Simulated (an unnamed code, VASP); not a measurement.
What PBE cost for Zn15Se16

The system is a supercell of composition Zn15Se16 with a charge of −2 per cell.

Cell: 31 atoms, edges of 9.812 Å, angles of 109.5°, 23.46 Å³ per atom. Single points with forces, computed with the unnamed code. Settings: no spin polarisation.

Method  Basis                         k mesh         Gap (eV)  Largest force (eV/Å)  Wall time  Hardware
LDA     PAW (an earlier set), 420 eV  1×1×1 shifted  2.68      0.298                 7.9 s      8 threads, Arm Neoverse V2
PBE     PAW (an earlier set), 420 eV  2×2×2 shifted  2.87      0.047                 3.3 s      1 × NVIDIA H100 + 2 threads, AMD EPYC 7R13 (Zen 3)
r²SCAN  PAW (an earlier set), 500 eV  1×1×1 shifted  3.35      0.242                 13 s       8 threads, Arm Neoverse V2

No ratio to PBE is drawn for r²SCAN, since the runs differ in hardware and settings.

The cell is the same as above. Single points with forces and stress, run with VASP 6.6.1. Settings: plane waves to 400 eV with PAW (Se, Zn); no spin polarisation.

Method  k mesh         Largest force (eV/Å)  Hardware                                               Notes
PBE     2×2×2 shifted  0.074                 1 MPI rank, Intel Xeon                                 also fields on a grid
HSE06   1×1×1 shifted  0.168                 1 MPI rank, Intel Xeon Platinum 8259CL (Cascade Lake)  PRECFOCK = Fast

Starting cell: 31 atoms, edges of 9.812 Å, angles of 109.5°, 23.46 Å³ per atom. Its atoms' positions may differ from those above. Relaxation of the atoms, computed with the unnamed code. Further output: populations and fields on a grid. Settings: plane waves to 500 eV with PAW; a 2×2×2 shifted k mesh; spin-polarised. r²SCAN took 4.8 min on 8 threads of an Intel Xeon Platinum 8488C (Sapphire Rapids). Result: gap 3.34 eV.

Each step of the HSE06 run was launched with:
    mpirun -np 1 vasp_std > vasp.out

Each time is the wall time of a single run on a host shared with other jobs, which makes it rough. Other jobs may have used the GPU too. The unnamed code was a development build of December 2026, and later builds may differ in speed. With spin, its times can include a search for a lower state. Gaps lie between the cell's highest filled and lowest empty level on the k mesh. The 1×1×1 mesh is coarse, and a denser one would cost more. Some runs may not have reached the lowest state. The results hold for the settings shown, and need not be converged.
